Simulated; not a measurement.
The cost of calculations on GaSi2H4O

GaSi2H4O (SMILES [OH][Ga][Si][SiH3]) has 8 atoms, and is taken here as neutral and with spin multiplicity 2. A run at the r²SCAN-D4/def2-SVP level (102 basis functions) took 3.6 s, on 2 threads of an Arm Neoverse V2. Every run below took under ten seconds.

Neighbour distances include: Ga–Si 2.65 Å, Ga–O 1.87 Å, Si–Si 2.31 Å, Si–H 1.48 Å. Single points, computed with an electronic-structure code. Settings: unrestricted. Each one ran with 2 threads of an Arm Neoverse V2.

Method     Basis                     Energy (hartree)  Wall time  Notes
r²SCAN-D4  def2-SVP (102 functions)  −2580.84383       3.6 s      no search from other starts
HF         STO-3G (45 functions)     −2548.26791       6.9 s

No cost ratio is given, since the runs differ in settings. ⟨S²⟩ of the unrestricted determinant reaches 1.97, against 0.75 for a pure spin state.

The r²SCAN-D4/def2-SVP run was launched with:
    dft run input.yaml --threads 2 --pin off --max-ram 4350MiB --events-out events.jsonl --progress --plain --runs-dir runs

Times are wall-clock times, each measured once on a host shared with other jobs, which makes it rough. The program was a development build of December 2026, and later builds may differ in speed. Unless noted, its times include a search for a lower state from other starts. Results belong to these settings; their convergence is not shown here.
